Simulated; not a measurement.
# Timings for CH3FSSi: PBE, CCSD(T) and more

CH3FSSi has 7 atoms, and is taken here with a charge of +1 and with spin multiplicity 2. A run at the CCSD(T)/def2-QZVPP level (344 basis functions) finished in 62 s, on one NVIDIA H100 GPU and 2 threads of an AMD EPYC 7R13 (Zen 3). Every run below took under five minutes.

Neighbour distances: Si–S 2.14 Å, Si–F 1.62 Å, C–S 1.82 Å, C–H 1.09 Å. Single points, computed with an electronic-structure code. Settings: unrestricted.

| Method | Basis | Energy (hartree) | Correlation energy (hartree) | Wall time | Hardware | Notes |
| --- | --- | --- | --- | --- | --- | --- |
| PBE-D4 | def2-TZVPP (188 functions) | −826.78734 | – | 5.5 s | 2 threads, AMD EPYC 7R13 (Zen 3) |  |
| r²SCAN-D4 | def2-TZVPP (188 functions) | −827.12717 | – | 9.5 s | 2 threads, AMD EPYC 7R13 (Zen 3) |  |
| B3LYP-D4 | def2-TZVPP (188 functions) | −827.29039 | – | 8.0 s | 2 threads, AMD EPYC 7R13 (Zen 3) |  |
| PBE0-D4 | def2-TZVPP (188 functions) | −826.84092 | – | 7.0 s | 2 threads, AMD EPYC 7R13 (Zen 3) |  |
| ωB97M-V | def2-TZVPP (188 functions) | −827.15523 | – | 36 s | 2 threads, AMD EPYC 7R13 (Zen 3) |  |
| B2PLYP | def2-TZVPP (188 functions) | −826.90684 | – | 15 s | 2 threads, AMD EPYC 7R13 (Zen 3) | 12 frozen orbitals |
| CCSD(T) | def2-QZVPP (344 functions) | −826.16127 | −0.78994 | 62 s | 1 × NVIDIA H100 + 2 threads, AMD EPYC 7R13 (Zen 3) | 12 frozen orbitals |

No ratio to PBE-D4/def2-TZVPP is drawn for the higher levels, because of different hardware or settings or searches for a lower state. A busy host probably lengthened the run of B2PLYP/def2-TZVPP.

The CCSD(T)/def2-QZVPP run was launched with `dft run in.yaml --threads 2 --pin off --events-out ev --progress --plain --max-ram 22528MiB --backend cuda --devices 0, --max-vram 18GiB`.

Each time is the wall time of a single run on a host shared with other jobs, which makes it rough. Other jobs may have used the GPU too. The program was a development build of December 2026, and later builds may differ in speed. Unless noted, its times include a search for a lower state from other starts. The results hold for the settings shown, and need not be converged.
